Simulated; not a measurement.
# CHAlGaSi: results and run times by method

CHAlGaSi (SMILES [CH]1=[Si-][Ga+][Al]1) has 5 atoms, and is taken here as neutral and with spin multiplicity 2. A run at the r²SCAN-D4/def2-SVP level (87 basis functions) took 3.9 s, on 2 threads of an Arm Neoverse V1.

Neighbour distances include: Ga–Si 2.49 Å, Ga–Al 2.69 Å, Si–C 1.84 Å, Al–C 1.97 Å. Single points, computed with an electronic-structure code. Settings: unrestricted. Each run used 2 threads of an Arm Neoverse V1.

| Method | Basis | Energy (hartree) | Wall time | Notes |
| --- | --- | --- | --- | --- |
| r²SCAN-D4 | def2-SVP (87 functions) | −2494.87668 | 3.9 s | no search from other starts |
| HF | STO-3G (42 functions) | −2463.45776 | 10 s |  |

No cost ratio is given, since the runs differ in settings. ⟨S²⟩ of the unrestricted determinant reaches 2.20, against 0.75 for a pure spin state.

The r²SCAN-D4/def2-SVP run was launched with `dft run input.yaml --threads 2 --pin off --max-ram 4350MiB --events-out events.jsonl --progress --plain --runs-dir runs`.

Each time is the wall time of a single run on a shared host, where other jobs can slow it. The program was a development build of December 2026, and later builds may differ in speed. Unless noted, its times include a search for a lower state from other starts. Results belong to these settings; their convergence is not shown here.
